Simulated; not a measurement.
# Timings for ZrAl6: PBE, PBE0 and more

ZrAl6 has 7 atoms, and is taken here as neutral and with spin multiplicity 1. A run at the PBE0-D4/def2-TZVP level (262 basis functions) needed 13 s, on 4 threads of an Arm Neoverse V2. Every run below took under a minute.

Neighbour distances: Zr–Al 2.78 Å, Al–Al 2.57 to 2.78 Å. Single points, run with an electronic-structure code. Settings: def2-TZVP (262 functions); no search from other starts; core potential. Each one ran with 4 threads of an Arm Neoverse V2.

| Method | Energy (hartree) | HOMO–LUMO gap (eV) | Wall time | Notes |
| --- | --- | --- | --- | --- |
| PBE-D4 | −1500.89524 | 0.02 | 7.0 s | started from an earlier run |
| r²SCAN-D4 | −1501.50497 | 0.21 | 17 s | started from an earlier run |
| PBE0-D4 | −1500.96602 | 1.44 | 13 s |  |

No ratio to PBE-D4 is drawn for r²SCAN-D4 or PBE0-D4, because of different settings or a start from an earlier run.

The PBE0-D4 run was launched with `dft run in.yaml --threads 4 --pin off --events-out ev --progress --plain --max-ram 4787MiB`.

Times are wall-clock times, each measured once on a shared host, where other jobs can slow it. The times of the program are those of a development build of December 2026. Results belong to these settings; their convergence is not shown here.
